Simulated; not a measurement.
# The cost of calculations on Si2AsH7S

Si2AsH7S (SMILES [SiH3][SiH2][AsH]S) has 11 atoms, and is taken here as neutral and with spin multiplicity 1. A run at the CCSD(T)/def2-TZVPP level (272 basis functions) took 6.6 min, on 4 threads of an Arm Neoverse N1. Every run below took under ten minutes.

Neighbour distances include: As–S 2.25 Å, Si–As 2.37 Å, Si–Si 2.34 Å, As–H 1.53 Å. Single points, computed with an electronic-structure code. Each run used 4 threads of an Arm Neoverse N1.

| Method | Basis | Energy (hartree) | Correlation energy (hartree) | HOMO–LUMO gap (eV) | Dipole (D) | Wall time | Notes |
| --- | --- | --- | --- | --- | --- | --- | --- |
| PBE-D4 | def2-TZVPP (272 functions) | −3216.50387 | – | 4.23 | 0.73 | 5.5 s | also forces |
| r²SCAN-D4 | def2-TZVPP (272 functions) | −3217.22196 | – | 4.68 | 0.71 | 12 s | also forces |
| B3LYP-D4 | def2-TZVPP (272 functions) | −3217.43780 | – | 5.80 | 0.78 | 13 s | also forces |
| PBE0-D4 | def2-TZVPP (272 functions) | −3216.66264 | – | 6.24 | – | 8.5 s |  |
| ωB97X-V | def2-TZVPP (272 functions) | −3216.95242 | – | 10.49 | – | 20 s |  |
| B2PLYP | def2-TZVPP (272 functions) | −3216.55825 | – | – | – | 13 s | 24 frozen orbitals |
| MP2 | def2-QZVPP (509 functions) | −3214.81869 | −1.02231 | – | – | 52 s | 24 frozen orbitals |
| CCSD(T) | def2-TZVPP (272 functions) | −3214.52342 | −0.80137 | – | – | 6.6 min | 24 frozen orbitals |

On like hardware and at like settings, r²SCAN-D4/def2-TZVPP took about 2.1 times as long as PBE-D4/def2-TZVPP, and B3LYP-D4/def2-TZVPP about 2.3 times. No ratio to PBE-D4/def2-TZVPP is drawn for the other higher levels, since the runs differ in settings.

The CCSD(T)/def2-TZVPP run was launched with `dft run in.yaml --threads 4 --pin off --events-out ev --progress --plain --max-ram 10444MiB`.

Times are wall-clock times, each measured once on a shared host, where other jobs can slow it. The program was a development build of December 2026, and later builds may differ in speed. Unless noted, its times include a search for a lower state from other starts. The results hold for the settings shown, and need not be converged.
